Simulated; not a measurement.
# What BLYP and CCSD(T) cost for C8H14FNOTi

C8H14FNOTi has 26 atoms, and is taken here as neutral and with spin multiplicity 1. A run at the CCSD(T)/def2-TZVPP level (601 basis functions) finished in 1.9 min, on one NVIDIA H100 GPU and 11 threads of an AMD EPYC 7R13 (Zen 3). Every run below took under five minutes.

Neighbour distances include: Ti–F 1.79 Å, Ti–O 1.82 Å, Ti–N 1.89 Å, Ti–C 2.37 to 2.94 Å. Single points, computed with an electronic-structure code. Each run used one NVIDIA H100 GPU and 11 threads of an AMD EPYC 7R13 (Zen 3).

| Method | Basis | Energy (hartree) | Correlation energy (hartree) | HOMO–LUMO gap (eV) | Dipole (D) | Wall time | Notes |
| --- | --- | --- | --- | --- | --- | --- | --- |
| BLYP-D4 | def2-TZVPP (601 functions) | −1392.83247 | – | 2.67 | – | 3.6 s |  |
| revPBE-D4 | def2-TZVPP (601 functions) | −1392.75451 | – | 2.71 | – | 5.5 s |  |
| B97M-V | def2-TZVPP (601 functions) | −1392.68620 | – | 3.06 | – | 5.5 s |  |
| r²SCAN-D4 | def2-TZVPP (601 functions) | −1392.63934 | – | 2.98 | 1.94 | 4.0 s | also forces |
| HSE06-D4 | def2-TZVPP (601 functions) | −1392.09768 | – | 4.11 | – | 5.0 s |  |
| PBE0-D4 | def2-TZVPP (601 functions) | −1392.13632 | – | 4.88 | – | 4.3 s |  |
| r²SCAN0-D4 | def2-TZVPP (601 functions) | −1392.53042 | – | 5.10 | – | 5.5 s |  |
| B2PLYP | def2-TZVPP (601 functions) | −1392.34743 | – | – | – | 9.0 s | 16 frozen orbitals |
| MP2 | def2-QZVPP (1140 functions) | −1391.29928 | −2.68278 | – | – | 13 s | 16 frozen orbitals |
| RPA@PBE | def2-TZVPP (601 functions) | −1392.33678 | −3.94015 | – | – | 16 s | 16 frozen orbitals |
| CCSD(T) | def2-TZVPP (601 functions) | −1391.24767 | −2.66969 | – | – | 1.9 min | 16 frozen orbitals |

No ratio to BLYP-D4/def2-TZVPP is drawn for the higher levels, because of different settings or a GPU on a shared host.

The CCSD(T)/def2-TZVPP run was launched with `dft run in.yaml --threads 11 --pin off --events-out ev --progress --plain --max-ram 174080MiB --backend cuda --devices 0, --max-vram 75GiB`.

Each time is the wall time of a single run on a shared host, where other jobs can slow it. The program was a development build of December 2026, and later builds may differ in speed. Unless noted, its times include a search for a lower state from other starts. Results belong to these settings; their convergence is not shown here.
